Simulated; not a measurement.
C3H3F5: results and run times by method

C3H3F5 (SMILES FCC(F)C(F)(F)F) has 11 atoms, and is taken here as neutral and with spin multiplicity 1. A run at the CCSD(T)/def2-SVP level (127 basis functions) finished in 22 s, on 4 threads of an Arm Neoverse V2. Every run below took under a minute.

Neighbour distances: C–F 1.33 to 1.37 Å, C–C 1.51 to 1.52 Å, C–H 1.09 Å. Single points, run with an electronic-structure code. Hardware for each run: 4 threads of an Arm Neoverse V2.

Method     Basis                       Energy (hartree)  Correlation energy (hartree)  HOMO–LUMO gap (eV)  Dipole (D)  Wall time  Notes
LDA        def2-TZVPP (290 functions)  −611.39783        –                             8.30                –           1.4 s
revPBE-D4  def2-TZVPP (290 functions)  −615.42489        –                             8.49                –           2.2 s
B97M-V     def2-TZVPP (290 functions)  −615.43162        –                             9.47                –           11 s
r²SCAN-D4  def2-TZVPP (290 functions)  −615.34387        –                             9.28                1.30        5.5 s      also forces
BHLYP-D4   def2-TZVPP (290 functions)  −615.36496        –                             14.02               –           3.7 s
HSE06-D4   def2-TZVPP (290 functions)  −614.98089        –                             10.63               –           3.7 s
PBE0-D4    def2-TZVPP (290 functions)  −615.00730        –                             11.43               –           3.3 s
B2PLYP     def2-TZVPP (290 functions)  −615.24407        –                             –                   –           7.0 s      8 frozen orbitals
MP2        def2-TZVPP (290 functions)  −614.53820        −1.72375                      –                   –           4.8 s      8 frozen orbitals
RPA@PBE    def2-TZVPP (290 functions)  −615.32968        −2.61483                      –                   –           7.5 s      8 frozen orbitals
CCSD(T)    def2-SVP (127 functions)    −613.43429        −1.37785                      –                   –           22 s       8 frozen orbitals

On like hardware and at like settings, B2PLYP/def2-TZVPP took about 5.2 times as long as LDA/def2-TZVPP, MP2/def2-TZVPP about 3.5 times and RPA@PBE/def2-TZVPP about 5.6 times. No ratio to LDA/def2-TZVPP is drawn for r²SCAN-D4/def2-TZVPP or CCSD(T)/def2-SVP, since the runs differ in settings.

The CCSD(T)/def2-SVP run was launched with:
    dft run in.yaml --threads 4 --pin off --events-out ev --progress --plain --max-ram 11315MiB

Each time is the wall time of a single run on a host shared with other jobs, which makes it rough. The program was a development build of December 2026, and later builds may differ in speed. Unless noted, its times include a search for a lower state from other starts. Results belong to these settings; their convergence is not shown here.
